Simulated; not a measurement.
# CuPH3Cl at 4 levels of theory: results, times and hardware

CuPH3Cl has 6 atoms, and is taken here with a charge of +1 and with spin multiplicity 2. A run at the CCSD(T)/def2-TZVPP level (190 basis functions) finished in 5.5 min, on 4 threads of an Arm Neoverse V2, building on an earlier run. Every run below took under ten minutes.

Neighbour distances: Cu–Cl 2.09 Å, Cu–P 2.14 Å, P–H 1.42 Å. Single points, run with an electronic-structure code. Settings: unrestricted; no search from other starts; started from an earlier run. Each one ran with 4 threads of an Arm Neoverse V2.

| Method | Basis | Energy (hartree) | Correlation energy (hartree) | Wall time | Notes |
| --- | --- | --- | --- | --- | --- |
| PBE-D4 | def2-TZVP (137 functions) | −2443.05432 | – | 17 s |  |
| r²SCAN-D4 | def2-TZVP (137 functions) | −2443.57490 | – | 33 s |  |
| PBE0-D4 | def2-TZVP (137 functions) | −2443.11110 | – | 7.5 s |  |
| CCSD(T) | def2-TZVPP (190 functions) | −2441.55584 | −0.85920 | 5.5 min | 19 frozen orbitals |

No ratio to PBE-D4/def2-TZVP is drawn for r²SCAN-D4/def2-TZVP, PBE0-D4/def2-TZVP or CCSD(T)/def2-TZVPP, because of different settings or a start from an earlier run.

The CCSD(T)/def2-TZVPP run was launched with `dft run in.yaml --threads 4 --pin off --events-out ev --progress --plain --max-ram 3916MiB`.

Each time is the wall time of a single run on a shared host, where other jobs can slow it. The times of the program are those of a development build of December 2026. Results belong to these settings; their convergence is not shown here.
